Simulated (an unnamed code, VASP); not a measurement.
# CuAl25N25: PBEsol and HSE06

The system is a slab of composition CuAl25N25. A run at the HSE06 level (51 atoms, 1×1×1 k mesh) finished in 49 s in the unnamed code, on one NVIDIA GB300 GPU and 8 threads of an Arm Neoverse V2.

Cell: 51 atoms, edges of 15.569, 15.569 and 15.000 Å, angles of 90°, 90° and 120°. Single point with forces, populations and analysis of states, computed with the unnamed code. Settings: plane waves to 420 eV with PAW; a 1×1×1 k mesh; spin-polarised. HSE06 took 49 s on one NVIDIA GB300 GPU and 8 threads of an Arm Neoverse V2. Result: gap 1.55 eV, largest force 0.516 eV/Å, net moment 1.00 μB.

The forces show that the atoms are well away from equilibrium.

The cell is the same as above. Single point with forces, stress, populations and fields on a grid, run with VASP 6.6.1. Settings: plane waves to 520 eV with PAW (Al, Cu, N); a 1×1×1 k mesh; spin-polarised. PBEsol result: gap 0.76 eV, largest force 0.032 eV/Å, net moment 1.00 μB.

The HSE06 run was launched with `dft run in.yaml --threads 8 --pin off --max-ram 118750MiB --runs-dir r --events-out ev --progress --plain --backend cuda --devices 0,`.

Each time is the wall time of a single run on a host shared with other jobs, which makes it rough. Other jobs may have used the GPU too. The times of the unnamed code are those of a development build of December 2026. With spin, its times can include a search for a lower state. Gaps lie between the cell's highest filled and lowest empty level on the k mesh. The results hold for the settings shown, and need not be converged.
